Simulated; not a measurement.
# How long does CCSD(T) take for C2H13GaGeSi2?

C2H13GaGeSi2 has 19 atoms, and is taken here with a charge of +1 and with spin multiplicity 2. A run at the CCSD(T)/def2-TZVPP level (424 basis functions) took 2.7 min, on one NVIDIA H100 GPU and 4 threads of an AMD EPYC 7R13 (Zen 3).

Neighbour distances include: Ga–Ge 2.45 Å, Ge–Si 2.39 Å, Ga–Si 2.42 Å, Ge–C 1.97 Å. Single points, computed with an electronic-structure code. Settings: unrestricted. Each one ran with one NVIDIA H100 GPU and 4 threads of an AMD EPYC 7R13 (Zen 3).

| Method | Basis | Energy (hartree) | Correlation energy (hartree) | Wall time | Notes |
| --- | --- | --- | --- | --- | --- |
| PBE-D4 | def2-TZVPP (424 functions) | −4663.62002 | – | 7.5 s |  |
| r²SCAN-D4 | def2-TZVPP (424 functions) | −4664.51910 | – | 9.0 s |  |
| B3LYP-D4 | def2-TZVPP (424 functions) | −4664.81857 | – | 9.5 s |  |
| PBE0-D4 | def2-TZVPP (424 functions) | −4663.78770 | – | 5.5 s |  |
| ωB97M-V | def2-TZVPP (424 functions) | −4664.28947 | – | 10 s |  |
| B2PLYP | def2-TZVPP (424 functions) | −4663.56961 | – | 5.5 s | 30 frozen orbitals |
| MP2 | def2-QZVPP (822 functions) | −4661.29937 | −1.63068 | 20 s | 30 frozen orbitals |
| CCSD(T) | def2-TZVPP (424 functions) | −4660.76905 | −1.20397 | 2.7 min | 30 frozen orbitals |

No ratio to PBE-D4/def2-TZVPP is drawn for the higher levels, because of different settings or searches for a lower state.

The CCSD(T)/def2-TZVPP run was launched with `dft run in.yaml --threads 4 --pin off --events-out ev --progress --plain --max-ram 46080MiB --backend cuda --devices 0, --max-vram 37GiB`.

Each time is the wall time of a single run on a shared host, where other jobs can slow it. Other jobs may have used the GPU too. The times of the program are those of a development build of December 2026. Unless noted, its times include a search for a lower state from other starts. Results belong to these settings; their convergence is not shown here.
